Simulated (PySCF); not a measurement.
# Timings for CH9PSi2: X3LYP and PBE0

CH9PSi2 (SMILES C[SiH]([SiH3])P) has 13 atoms, and is taken here as neutral and with spin multiplicity 1. An NMR calculation at the PBE0/pcSseg-1 level (134 basis functions) took 11 s in PySCF, on 1 thread of an Arm Neoverse V1. Every run below took under a minute.

Neighbour distances include: Si–P 2.26 Å, Si–Si 2.33 Å, Si–C 1.91 Å, P–H 1.38 Å. NMR calculations with field gradients, run with PySCF 2.14.0 (with in-house routines). Settings: density fitting. Each run used 1 thread of an Arm Neoverse V1.
- PBE0 (pcSseg-1, 134 functions): 11 s; mean C shielding 184.8 ppm, mean H shielding 29.71 ppm, HOMO–LUMO gap 7.31 eV
- X3LYP (aug-pcSseg-1, 206 functions): 17 s; mean C shielding 179.4 ppm, mean H shielding 29.77 ppm, HOMO–LUMO gap 6.61 eV

No cost ratio is given, since the runs differ in settings.

Times are wall-clock times, each measured once on a shared host, where other jobs can slow it. Results belong to these settings; their convergence is not shown here.
